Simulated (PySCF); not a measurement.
# How long does PBE0 take for C5H8BN?

C5H8BN (SMILES [BH3-][N+]#CCC#CC) has 15 atoms, and is taken here as neutral and with spin multiplicity 1. An NMR calculation at the PBE0/pcSseg-1 level (159 basis functions) needed 15 s in PySCF, on 1 thread of an Arm Neoverse V2. Every run below took under a minute.

Neighbour distances include: C–N 1.15 Å, B–N 1.46 Å, C–C 1.20 to 1.46 Å, C–H 1.09 to 1.10 Å. NMR calculations with field gradients, run with PySCF 2.14.0 (with in-house routines). Settings: density fitting. Each one ran with 1 thread of an Arm Neoverse V2.
- PBE0 (pcSseg-1, 159 functions): 15 s; mean C shielding 129.5 ppm, mean H shielding 29.33 ppm, HOMO–LUMO gap 7.07 eV
- mPW1PW91 (MINI, 43 functions): 3.3 s; mean C shielding 180.9 ppm, mean H shielding 28.44 ppm, HOMO–LUMO gap 7.02 eV

No ratio is drawn from the two times, since the runs differ in settings.

Times are wall-clock times, each measured once on a host shared with other jobs, which makes it rough. The results hold for the settings shown, and need not be converged.
